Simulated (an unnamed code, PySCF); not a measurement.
# C3H11BNP: results and run times by method

C3H11BNP (SMILES CC(C)B(N)P) has 17 atoms, and is taken here as neutral and with spin multiplicity 1. A run at the CCSD(T)/def2-SVP level (143 basis functions) finished in 25 s in the unnamed code, on 4 threads of an Arm Neoverse V1.

Neighbour distances include: B–P 1.95 Å, C–C 1.54 Å, B–N 1.40 Å, B–C 1.60 Å. Single points, run with the unnamed code. Each run used 4 threads of an Arm Neoverse V1.

| Method | Basis | Energy (hartree) | Correlation energy (hartree) | Wall time | Notes |
| --- | --- | --- | --- | --- | --- |
| MP2 | def2-TZVPP (351 functions) | −541.02218 | −1.00669 | 9.6 s | 10 frozen orbitals |
| CCSD(T) | def2-SVP (143 functions) | −540.60690 | −0.92562 | 25 s | 10 frozen orbitals |

No cost ratio is given, since the runs differ in settings.

Another geometry was used too. Neighbour distances include: B–P 1.92 Å, C–C 1.53 to 1.54 Å, B–N 1.38 Å, B–C 1.60 Å. NMR calculation, run with PySCF 2.14.0 (with in-house routines). Settings: pcSseg-1 (164 functions); density fitting; continuum solvent, acetone; PBE0. Result: mean C shielding 164.9 ppm, mean H shielding 29.90 ppm, HOMO–LUMO gap 7.42 eV.

Another geometry was used too. Neighbour distances include: B–P 1.92 Å, C–C 1.53 Å, B–N 1.38 Å, B–C 1.60 Å. Single point, computed with the unnamed code. Settings: def2-SVP (143 functions); no search from other starts. r²SCAN-D4 took 2.2 s on 4 threads of an Arm Neoverse V1. Result: energy −541.54379 hartree.

The CCSD(T)/def2-SVP run was launched with `dft run input.yaml --threads 4 --pin off --max-ram 7830MiB --events-out events.jsonl --progress --plain --runs-dir runs`.

Times are wall-clock times, each measured once on a shared host, where other jobs can slow it. The times of the unnamed code are those of a development build of December 2026. Unless noted, its times include a search for a lower state from other starts. The results hold for the settings shown, and need not be converged.
